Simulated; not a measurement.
# What PBE and HSE06 cost for LiTaF6

The system is a crystal of composition LiTaF6. A run at the HSE06 level (8 atoms, 4×4×4 k mesh) finished in 77 s, on 4 threads of an Intel Xeon Platinum 8259CL (Cascade Lake). Every run below took under five minutes.

Cell: 8 atoms, space group Fm-3m, edges of 5.530 Å, angles of 60°, 14.95 Å³ per atom. Single points with forces, stress and bands on a path, run with an electronic-structure code. Settings: no spin polarisation. Hardware for each run: 4 threads of an Intel Xeon Platinum 8259CL (Cascade Lake).

| Method | Basis | k mesh | Gap (eV) | Pressure (GPa) | Largest force (eV/Å) | Wall time | Notes |
| --- | --- | --- | --- | --- | --- | --- | --- |
| PBE | PAW, 420 eV | 6×6×6 | 6.40 | 3.5 | 0.347 | 3.1 s |  |
| r²SCAN | PAW, 500 eV | 6×6×6 | 6.95 | 0.0 | 0.000 | 4.8 s |  |
| HSE06 | PAW, 420 eV | 4×4×4 | 8.48 | 0.1 | 0.184 | 77 s |  |
| PBE0 | PAW, 420 eV | 4×4×4 | 9.28 | 0.1 | 0.177 | 86 s | also fields on a grid |

No ratio to PBE is drawn for r²SCAN, HSE06 or PBE0, since the runs differ in settings.

Starting cell: 8 atoms, space group Fm-3m, edges of 5.563 Å, angles of 60°, 15.23 Å³ per atom. Relaxation of cell and atoms, run with an electronic-structure code. Settings: plane waves to 500 eV with PAW; a 6×6×6 k mesh; no spin polarisation. r²SCAN+rVV10 took 21 s on 4 threads of an AMD EPYC 9B45 (Zen 5). Result: relaxed volume 14.69 Å³/atom, gap 6.94 eV.

The HSE06 run was launched with `dft run input.yaml --threads 4 --pin off --max-ram 5529MiB --backend cpu --events-out ev --progress --plain --runs-dir out`.

Times are wall-clock times, each measured once on a host shared with other jobs, which makes it rough. The program was a development build of December 2026, and later builds may differ in speed. Gaps are read on the k mesh, which can miss the band edges. Results belong to these settings; their convergence is not shown here.
